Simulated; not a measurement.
Timings for W2N2: PBE, PBE0 and more

W2N2 has 4 atoms, and is taken here with a charge of +1 and with spin multiplicity 2. A run at the PBE0-D4/def2-TZVP level (142 basis functions) finished in 6.5 s, on 2 threads of an Arm Neoverse V1, building on an earlier run.

Neighbour distances: W–W 2.08 Å, W–N 2.05 Å, N–N 1.13 Å. Single points, run with an electronic-structure code. Settings: def2-TZVP (142 functions); unrestricted; no search from other starts; core potential; started from an earlier run. Each one ran with 2 threads of an Arm Neoverse V1.

Method     Energy (hartree)  Wall time
PBE-D4     −243.34337        5.5 s
r²SCAN-D4  −243.37199        11 s
PBE0-D4    −243.20636        6.5 s

No ratio to PBE-D4 is drawn for r²SCAN-D4 or PBE0-D4, because of a start from an earlier run. ⟨S²⟩ of the unrestricted determinant reaches 2.03, against 0.75 for a pure spin state.

The PBE0-D4 run was launched with:
    dft run in.yaml --threads 2 --pin off --events-out ev --progress --plain --max-ram 4352MiB

Times are wall-clock times, each measured once on a shared host, where other jobs can slow it. The program was a development build of December 2026, and later builds may differ in speed. Results belong to these settings; their convergence is not shown here.
